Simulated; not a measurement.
# What PBEsol and r²SCAN cost for CdAl2S4

The system is a crystal of composition CdAl2S4. A relaxation of cell and atoms at the r²SCAN+rVV10 level (7 atoms, 4×4×6 k mesh) finished in 45 s, on 2 threads of an AMD EPYC 7R13 (Zen 3). Every run below took under ten minutes.

Starting cell: 7 atoms, space group Cmmm, edges of 5.981, 5.981 and 3.604 Å, angles of 90°, 90° and 106.8°, 17.63 Å³ per atom. Relaxation of cell and atoms, run with an electronic-structure code. Settings: plane waves to 500 eV with PAW; a 4×4×6 k mesh; no spin polarisation. r²SCAN+rVV10 took 45 s on 2 threads of an AMD EPYC 7R13 (Zen 3). Result: relaxed volume 17.85 Å³/atom, no gap.

Starting cell: 14 atoms, space group P1, edges of 6.122, 6.043 and 7.292 Å, angles of 89.4°, 90.5° and 108.8°, 18.24 Å³ per atom. Relaxation of cell and atoms, run with an electronic-structure code. Settings: plane waves to 420 eV with PAW; a 4×4×4 k mesh; no spin polarisation. PBEsol took 8.7 min on one NVIDIA H100 GPU and 2 threads of an AMD EPYC 7R13 (Zen 3). Result: relaxed volume 23.30 Å³/atom, gap 2.14 eV.

The r²SCAN+rVV10 run was launched with `dft run input.yaml --threads 2 --pin off --max-ram 29491MiB --backend cpu --events-out ev --progress --plain --runs-dir out`.

Each time is the wall time of a single run on a shared host, where other jobs can slow it. Other jobs may have used the GPU too. The program was a development build of December 2026, and later builds may differ in speed. Gaps are read on the k mesh, which can miss the band edges. The results hold for the settings shown, and need not be converged.
